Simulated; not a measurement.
# The cost of calculations on ZrHOBr3

ZrHOBr3 has 6 atoms, and is taken here with a charge of +1 and with spin multiplicity 2. A run at the PBE0-DH/def2-SVPD level (188 basis functions) needed 60 s, on 4 threads of an Arm Neoverse V2.

Neighbour distances: Zr–Br 2.49 Å, Zr–O 1.88 Å, O–H 0.96 Å. Single point, computed with an electronic-structure code. Settings: def2-TZVPD (260 functions); unrestricted; core potential. PBE0 took 2.7 min on 2 threads of an Arm Neoverse V1. Result: energy −7844.33261 hartree.

Another geometry was used too. Neighbour distances: Zr–Br 2.49 Å, Zr–O 1.87 Å, O–H 0.95 Å. Single point, computed with an electronic-structure code. Settings: def2-SVPD (188 functions); unrestricted; core potential. PBE0-DH (28 frozen orbitals) took 60 s on 4 threads of an Arm Neoverse V2. Result: energy −7842.98457 hartree.

The PBE0-DH/def2-SVPD run was launched with `dft run in.yaml --threads 4 --pin off --events-out ev --progress --plain --max-ram 11315MiB`.

Each time is the wall time of a single run on a host shared with other jobs, which makes it rough. The times of the program are those of a development build of December 2026. Unless noted, its times include a search for a lower state from other starts. The results hold for the settings shown, and need not be converged.
